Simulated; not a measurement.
# CH2AlGaSi: results and run times by method

CH2AlGaSi (SMILES [Ga][C]1=[SiH][AlH]1) has 6 atoms, and is taken here as neutral and with spin multiplicity 1. A run at the r²SCAN-D4/def2-SVP level (92 basis functions) finished in 1.9 s, on 2 threads of an Arm Neoverse V1. Every run below took under ten seconds.

Neighbour distances include: Ga–C 2.05 Å, Al–Si 2.41 Å, Si–C 1.90 Å, Al–C 1.94 Å. Single points, computed with an electronic-structure code. Each one ran with 2 threads of an Arm Neoverse V1.

| Method | Basis | Energy (hartree) | Wall time | Notes |
| --- | --- | --- | --- | --- |
| r²SCAN-D4 | def2-SVP (92 functions) | −2495.46162 | 1.9 s | no search from other starts |
| HF | STO-3G (43 functions) | −2463.80018 | 1.4 s |  |

No ratio is drawn from the two times, since the runs differ in settings.

The r²SCAN-D4/def2-SVP run was launched with `dft run input.yaml --threads 2 --pin off --max-ram 4350MiB --events-out events.jsonl --progress --plain --runs-dir runs`.

Times are wall-clock times, each measured once on a host shared with other jobs, which makes it rough. The program was a development build of December 2026, and later builds may differ in speed. Unless noted, its times include a search for a lower state from other starts. Results belong to these settings; their convergence is not shown here.
